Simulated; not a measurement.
# What LDA and CCSD(T) cost for Pb2O3

Pb2O3 has 5 atoms, and is taken here as neutral and with spin multiplicity 1. A run at the CCSD(T)/def2-TZVPP level (193 basis functions) took 2.0 min, on 4 threads of an Arm Neoverse V2, building on an earlier run.

Neighbour distances: Pb–Pb 3.64 Å, Pb–O 2.12 to 2.20 Å, O–O 1.39 Å. Single points, computed with an electronic-structure code. Settings: no search from other starts; core potential; started from an earlier run. Each run used 4 threads of an Arm Neoverse V2.

| Method | Basis | Energy (hartree) | Correlation energy (hartree) | HOMO–LUMO gap (eV) | Wall time | Notes |
| --- | --- | --- | --- | --- | --- | --- |
| LDA | def2-TZVP (193 functions) | −609.44263 | – | 2.01 | 1.5 s |  |
| BLYP-D4 | def2-TZVP (193 functions) | −611.49598 | – | 1.96 | 1.8 s |  |
| r²SCAN-D4 | def2-TZVP (193 functions) | −611.59951 | – | 2.23 | 3.1 s |  |
| BHLYP-D4 | def2-TZVP (193 functions) | −611.14443 | – | 5.46 | 3.1 s |  |
| PBE0-D4 | def2-TZVP (193 functions) | −611.27443 | – | 3.68 | 2.9 s |  |
| MP2 | def2-TZVP (193 functions) | −609.81743 | −1.52921 | – | 2.6 s | 11 frozen orbitals |
| CCSD(T) | def2-TZVPP (193 functions) | −609.79761 | −1.50939 | – | 2.0 min | 11 frozen orbitals |

No ratio to LDA/def2-TZVP is drawn for the higher levels, because of different settings or a start from an earlier run.

The CCSD(T)/def2-TZVPP run was launched with `dft run in.yaml --threads 4 --pin off --events-out ev --progress --plain --max-ram 4787MiB`.

Each time is the wall time of a single run on a shared host, where other jobs can slow it. The times of the program are those of a development build of December 2026. The results hold for the settings shown, and need not be converged.
